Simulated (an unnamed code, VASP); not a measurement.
# The cost of calculations on Ti2GeN4

The system is a crystal of composition Ti2GeN4. A relaxation of cell and atoms at the r²SCAN+rVV10 level (7 atoms, 8×8×8 k mesh) finished in 43 s in the unnamed code, on 4 threads of an Arm Neoverse V1.

Starting cell: 7 atoms, space group I4/mmm, edges of 5.806 Å, angles of 142.6°, 142.6° and 53.9°, 10.23 Å³ per atom. Relaxation of cell and atoms, run with the unnamed code. Settings: plane waves to 500 eV with PAW; an 8×8×8 k mesh; no spin polarisation. r²SCAN+rVV10 took 43 s on 4 threads of an Arm Neoverse V1. Result: relaxed volume 10.22 Å³/atom, no gap.

The cell is the same as at the start above. Single point with forces and stress, computed with VASP 6.6.1. Settings: plane waves to 600 eV with PAW (Ge_d, N, Ti_sv); an 8×8×8 k mesh; no spin polarisation; PBEsol. Result: no gap, pressure 0.1 GPa, largest force 0.100 eV/Å.

The r²SCAN+rVV10 run was launched with `dft run input.yaml --threads 4 --pin off --max-ram 4608MiB --backend cpu --events-out ev --progress --plain --runs-dir out`.

Times are wall-clock times, each measured once on a host shared with other jobs, which makes it rough. The unnamed code was a development build of December 2026, and later builds may differ in speed. The results hold for the settings shown, and need not be converged.
